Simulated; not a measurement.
# CuAsS: results and run times by method

The system is a crystal of composition CuAsS. A relaxation of cell and atoms at the r²SCAN level (12 atoms, 3×5×8 k mesh) took 7.1 min, on 4 threads of an Intel Xeon Platinum 8259CL (Cascade Lake).

Starting cell: 12 atoms, space group Pna2_1, edges of 11.350, 5.456 and 3.749 Å, angles of 90°, 19.35 Å³ per atom. Relaxation of cell and atoms, run with an electronic-structure code. Settings: plane waves to 500 eV with PAW (an earlier set); a 3×5×8 k mesh; no spin polarisation. r²SCAN took 7.1 min on 4 threads of an Intel Xeon Platinum 8259CL (Cascade Lake). Result: relaxed volume 19.26 Å³/atom, gap 0.05 eV.

Starting cell: 12 atoms, space group Pnma, edges of 11.328, 3.782 and 5.394 Å, angles of 90°, 19.25 Å³ per atom. Relaxation of cell and atoms, computed with an electronic-structure code. Settings: plane waves to 420 eV with PAW; a 4×10×8 k mesh; no spin polarisation. PBE-D3(BJ) took 11 min on 1 thread of an Arm Neoverse V1. Result: relaxed volume 19.00 Å³/atom, no gap.

The r²SCAN run was launched with `dft run input.yaml --threads 4 --pin off --max-ram 10240MiB --backend cpu --events-out ev --progress --plain --runs-dir out`.

Each time is the wall time of a single run on a host shared with other jobs, which makes it rough. The program was a development build of December 2026, and later builds may differ in speed. Gaps are read on the k mesh, which can miss the band edges. Results belong to these settings; their convergence is not shown here.
